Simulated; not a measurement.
# The cost of calculations on PdAu3

PdAu3 has 4 atoms, and is taken here with a charge of +1 and with spin multiplicity 1. A run at the PBE0-D4/def2-TZVP level (160 basis functions) needed 3.4 s, on 4 threads of an Arm Neoverse V2, building on an earlier run. Every run below took under ten seconds.

Neighbour distances: Au–Au 2.64 Å, Pd–Au 2.65 to 2.72 Å. Single points, computed with an electronic-structure code. Settings: def2-TZVP (160 functions); no search from other starts; core potential; started from an earlier run. Each one ran with 4 threads of an Arm Neoverse V2.

| Method | Energy (hartree) | HOMO–LUMO gap (eV) | Wall time |
| --- | --- | --- | --- |
| PBE-D4 | −535.07147 | 0.22 | 2.2 s |
| r²SCAN-D4 | −535.13349 | 0.43 | 5.5 s |
| PBE0-D4 | −534.88762 | 2.37 | 3.4 s |

No ratio to PBE-D4 is drawn for r²SCAN-D4 or PBE0-D4, because of a start from an earlier run.

The PBE0-D4 run was launched with `dft run in.yaml --threads 4 --pin off --events-out ev --progress --plain --max-ram 3916MiB`.

Each time is the wall time of a single run on a host shared with other jobs, which makes it rough. The program was a development build of December 2026, and later builds may differ in speed. The results hold for the settings shown, and need not be converged.
